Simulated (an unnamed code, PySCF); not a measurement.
C4H9NSSi: results and run times by method

C4H9NSSi (SMILES [SiH3]SC1CC=NC1) has 16 atoms, and is taken here as neutral and with spin multiplicity 1. An NMR calculation at the PBE0/pcSseg-1 level (178 basis functions) needed 28 s in PySCF, on 1 thread of an Arm Neoverse V2.

Neighbour distances include: Si–S 2.15 Å, C–S 1.83 Å, C–N 1.26 to 1.44 Å, C–C 1.50 to 1.54 Å. NMR calculations, run with PySCF 2.14.0 (with in-house routines). Settings: pcSseg-1 (178 functions); density fitting. Each run used 1 thread of an Arm Neoverse V2.

Method  Mean C shielding (ppm)  Mean H shielding (ppm)  HOMO–LUMO gap (eV)  Wall time  Notes
BP86    97.2                    27.39                   4.47                16 s       continuum solvent, chloroform
PBE0    103.6                   27.58                   6.67                28 s       also field gradients and fields on a grid

No cost ratio is given, since the runs differ in settings.

Another geometry was used too. Neighbour distances include: Si–S 2.14 Å, C–S 1.83 Å, C–N 1.26 to 1.44 Å, C–C 1.50 to 1.55 Å. Single point, run with the unnamed code. Settings: def2-SVP (151 functions); no search from other starts. r²SCAN-D4 result: energy −899.71807 hartree.

The r²SCAN-D4/def2-SVP run was launched with:
    dft run input.yaml --threads 4 --pin off --max-ram 7830MiB --events-out events.jsonl --progress --plain --runs-dir runs

Each time is the wall time of a single run on a host shared with other jobs, which makes it rough. The unnamed code was a development build of December 2026. The results hold for the settings shown, and need not be converged.
